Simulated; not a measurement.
Be11O11 at 2 levels of theory: results, times and hardware

Be11O11 has 22 atoms, and is taken here as neutral and with spin multiplicity 3, which need not be its ground state. A run at the PBE0-D4/def2-SVP level (253 basis functions) needed 41 s, on 4 threads of an Intel Xeon Platinum 8488C (Sapphire Rapids). Every run below took under a minute.

Neighbour distances: Be–O 1.53 to 1.65 Å, Be–Be 2.06 to 2.13 Å. Single points, computed with an electronic-structure code. Settings: def2-SVP (253 functions); unrestricted; no search from other starts. Hardware for each run: 4 threads of an Intel Xeon Platinum 8488C (Sapphire Rapids).

Method   Energy (hartree)  Wall time  Notes
PBE-D4   −989.13657        33 s       started from an earlier run
PBE0-D4  −989.13663        41 s

No cost ratio is given, since the runs differ in settings.

The PBE0-D4 run was launched with:
    dft run in.yaml --threads 4 --pin off --events-out ev --progress --plain --max-ram 9574MiB

Times are wall-clock times, each measured once on a host shared with other jobs, which makes it rough. The program was a development build of December 2026, and later builds may differ in speed. The results hold for the settings shown, and need not be converged.
